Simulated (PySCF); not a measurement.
# Timings for AsH3BrF: CAM-B3LYP and PBE0

AsH3BrF has 6 atoms, and is taken here as neutral and with spin multiplicity 1. An NMR calculation at the PBE0/pcSseg-2 level (204 basis functions) took 21 s in PySCF, on 1 thread of an Intel Xeon 6975P-C (Granite Rapids). Every run below took under a minute.

Neighbour distances: As–Br 2.57 Å, Br–F 1.86 Å, As–H 1.51 Å. TDDFT calculation with polarisability, run with PySCF 2.14.0 (with in-house routines). Settings: def2-TZVPD (178 functions); density fitting. CAM-B3LYP (6 singlets and 2 triplets) took 17 s on 1 thread of an Intel Xeon 6975P-C (Granite Rapids). Result: lowest singlet excitation 4.52 eV, HOMO–LUMO gap 8.61 eV.

The geometry is the same as above. NMR calculation with field gradients, run with PySCF 2.14.0 (with in-house routines). Settings: pcSseg-2 (204 functions); density fitting. PBE0 took 21 s on 1 thread of an Intel Xeon 6975P-C (Granite Rapids). Result: mean H shielding 27.45 ppm, HOMO–LUMO gap 6.29 eV.

Each time is the wall time of a single run on a shared host, where other jobs can slow it. The results hold for the settings shown, and need not be converged.
